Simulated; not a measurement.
# C3H11OSi: results and run times by method

C3H11OSi has 16 atoms, and is taken here as neutral and with spin multiplicity 2. A run at the B3LYP-D4/def2-TZVPP level (320 basis functions) needed 4.1 s, on one NVIDIA H100 GPU and 4 threads of an AMD EPYC 7R13 (Zen 3). Every run below took under a minute.

Neighbour distances: Si–C 1.87 Å, C–O 1.38 Å, Si–H 1.49 to 1.56 Å, C–H 1.09 to 1.10 Å. No bond of normal length joins C2H8Si and CH3O, which come within 1.51 Å. The geometry comes from a search for a transition state. Single points, run with an electronic-structure code. Settings: def2-TZVPP (320 functions); unrestricted. Hardware for each run: one NVIDIA H100 GPU and 4 threads of an AMD EPYC 7R13 (Zen 3).

| Method | Energy (hartree) | Wall time |
| --- | --- | --- |
| BLYP-D4 | −485.59958 | 8.5 s |
| PBE-D4 | −485.27135 | 8.0 s |
| B97M-V | −485.57468 | 12 s |
| r²SCAN-D4 | −485.53187 | 8.0 s |
| B3LYP-D4 | −485.72170 | 4.1 s |
| PBE0-D4 | −485.31987 | 13 s |
| ωB97M-V | −485.52929 | 13 s |

No ratio to PBE-D4 is drawn for the higher levels, because of searches for a lower state.

The B3LYP-D4 run was launched with `dft run in.yaml --threads 4 --pin off --events-out ev --progress --plain --max-ram 66560MiB --backend cuda --devices 0, --max-vram 37GiB`.

Each time is the wall time of a single run on a host shared with other jobs, which makes it rough. Other jobs may have used the GPU too. The times of the program are those of a development build of December 2026. Unless noted, its times include a search for a lower state from other starts. The results hold for the settings shown, and need not be converged.
